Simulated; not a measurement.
# The cost of calculations on CH2Al2ClF

CH2Al2ClF has 7 atoms, and is taken here as neutral and with spin multiplicity 1. A run at the r²SCAN-D4/def2-SVP level (92 basis functions) took 4.5 s, on 1 thread of an Intel Xeon at 2.5 GHz (Skylake/Cascade Lake). Every run below took under ten seconds.

Neighbour distances include: Al–Cl 2.02 Å, Al–Al 2.69 Å, Al–F 1.66 Å, Al–C 1.90 to 1.98 Å. Single points, run with an electronic-structure code. Each one ran with 1 thread of an Intel Xeon at 2.5 GHz (Skylake/Cascade Lake).
- r²SCAN-D4 (def2-SVP, 92 functions; no search from other starts): 4.5 s; energy −1083.71815 hartree
- HF (STO-3G, 39 functions): 0.80 s; energy −1069.19070 hartree

No cost ratio is given, since the runs differ in settings.

The r²SCAN-D4/def2-SVP run was launched with `dft run input.yaml --threads 1 --pin off --max-ram 2610MiB --events-out events.jsonl --progress --plain --runs-dir runs`.

Each time is the wall time of a single run on a host shared with other jobs, which makes it rough. The program was a development build of December 2026, and later builds may differ in speed. Unless noted, its times include a search for a lower state from other starts. The results hold for the settings shown, and need not be converged.
